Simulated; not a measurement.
The cost of calculations on LuLa2As3

The system is a crystal of composition LuLa2As3. A run at the r²SCAN level (6 atoms, 8×8×8 k mesh) needed 41 s, on 2 threads of an Arm Neoverse V2. Every run below took under a minute.

Cell: 6 atoms, space group I4/mmm, edges of 9.526 Å, angles of 154°, 154° and 37.1°, 27.66 Å³ per atom. Single points with forces, stress and bands on a path, computed with an electronic-structure code. Settings: an 8×8×8 k mesh; no spin polarisation. Each one ran with 2 threads of an Arm Neoverse V2.

Method  Basis        Gap (eV)  Pressure (GPa)  Largest force (eV/Å)  Wall time
PBE     PAW, 420 eV  none      0.1             0.044                 25 s
r²SCAN  PAW, 500 eV  none      0.0             0.000                 41 s

No cost ratio is given, since the runs differ in settings.

The r²SCAN run was launched with:
    dft run input.yaml --threads 2 --pin off --max-ram 3686MiB --backend cpu --events-out ev --progress --plain --runs-dir out

Times are wall-clock times, each measured once on a shared host, where other jobs can slow it. The program was a development build of December 2026, and later builds may differ in speed. Results belong to these settings; their convergence is not shown here.
